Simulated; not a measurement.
# Timings for LiSiH2Se: PBE and PBE0

LiSiH2Se (SMILES [Li][Se][SiH2]) has 5 atoms, and is taken here as neutral and with spin multiplicity 2. A geometry optimisation at the PBE0-D4/def2-TZVP level (111 basis functions) needed 27 s, on 2 threads of an AMD EPYC 9R45 (Zen 5). Every run below took under five minutes.

Neighbour distances at the start: Si–Se 2.24 Å, Li–Se 2.27 Å, Si–H 1.46 Å. Geometry optimisations, run with an electronic-structure code. Settings: unrestricted.

| Method | Basis | Energy (hartree) | Dipole (D) | Wall time | Hardware |
| --- | --- | --- | --- | --- | --- |
| PBE-D4 | def2-SVP (69 functions) | −2698.87612 | 5.29 | 83 s | 1 thread, Arm Neoverse V1 |
| PBE0-D4 | def2-TZVP (111 functions) | −2699.38923 | 5.51 | 27 s | 2 threads, AMD EPYC 9R45 (Zen 5) |

No ratio is drawn from the two times, since the runs differ in hardware and settings.

The PBE0-D4/def2-TZVP run was launched with `dft run in.yaml --threads 2 --pin off --events-out ev --progress --plain --max-ram 4352MiB`.

Times are wall-clock times, each measured once on a host shared with other jobs, which makes it rough. The program was a development build of December 2026, and later builds may differ in speed. Unless noted, its times include a search for a lower state from other starts. Results belong to these settings; their convergence is not shown here.
